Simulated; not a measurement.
# The cost of calculations on Nb2O3

The system is a crystal of composition Nb2O3. A relaxation of cell and atoms at the r²SCAN level (10 atoms, 6×6×4 k mesh) took 5.4 min, on 1 thread of an Arm Neoverse V2. Every run below took under ten minutes.

Starting cell: 10 atoms, space group C2/m, edges of 6.087, 6.087 and 7.587 Å, angles of 111.7°, 111.7° and 27.3°, 11.92 Å³ per atom. Relaxations of cell and atoms, run with an electronic-structure code. Settings: a 6×6×4 k mesh; no spin polarisation.
- PBE (plane waves to 420 eV with PAW): 1.9 min on 1 thread of an Arm Neoverse V1; relaxed volume 11.67 Å³/atom, gap 0.16 eV
- r²SCAN (plane waves to 500 eV with PAW): 5.4 min on 1 thread of an Arm Neoverse V2; relaxed volume 11.46 Å³/atom, gap 0.13 eV

No cost ratio is given, since the runs differ in hardware and settings.

The r²SCAN run was launched with `dft run input.yaml --threads 1 --pin off --max-ram 3072MiB --backend cpu --events-out ev --progress --plain --runs-dir out`.

Times are wall-clock times, each measured once on a shared host, where other jobs can slow it. The program was a development build of December 2026, and later builds may differ in speed. Gaps are read on the k mesh, which can miss the band edges. The results hold for the settings shown, and need not be converged.
